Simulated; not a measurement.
# Timings for C3H8SSi: CAM-B3LYP and B3LYP

C3H8SSi (SMILES CSC=C[SiH3]) has 13 atoms, and is taken here as neutral and with spin multiplicity 1. A geometry optimisation at the B3LYP/def2-SVP level (118 basis functions) finished in 31 s, on 2 threads of an Arm Neoverse V1.

Neighbour distances at the start include: C–S 1.72 to 1.74 Å, Si–C 1.78 Å, C–C 1.43 Å, Si–H 1.45 to 1.53 Å. Geometry optimisations, computed with an electronic-structure code.

| Method | Basis | Energy (hartree) | Dipole (D) | Wall time | Hardware |
| --- | --- | --- | --- | --- | --- |
| B3LYP | def2-SVP (118 functions) | −806.52415 | 1.97 | 31 s | 2 threads, Arm Neoverse V1 |
| CAM-B3LYP-D4 | 6-31G* (99 functions) | −806.69425 | 1.87 | 60 s | 2 threads, Arm Neoverse N1 |

No cost ratio is given, since the runs differ in hardware and settings.

The B3LYP/def2-SVP run was launched with `dft run input.yaml --threads 2 --pin off --max-ram 3072MiB --backend cpu --events-out ev --progress --plain --runs-dir out`.

Times are wall-clock times, each measured once on a shared host, where other jobs can slow it. The program was a development build of December 2026, and later builds may differ in speed. Unless noted, its times include a search for a lower state from other starts. The results hold for the settings shown, and need not be converged.
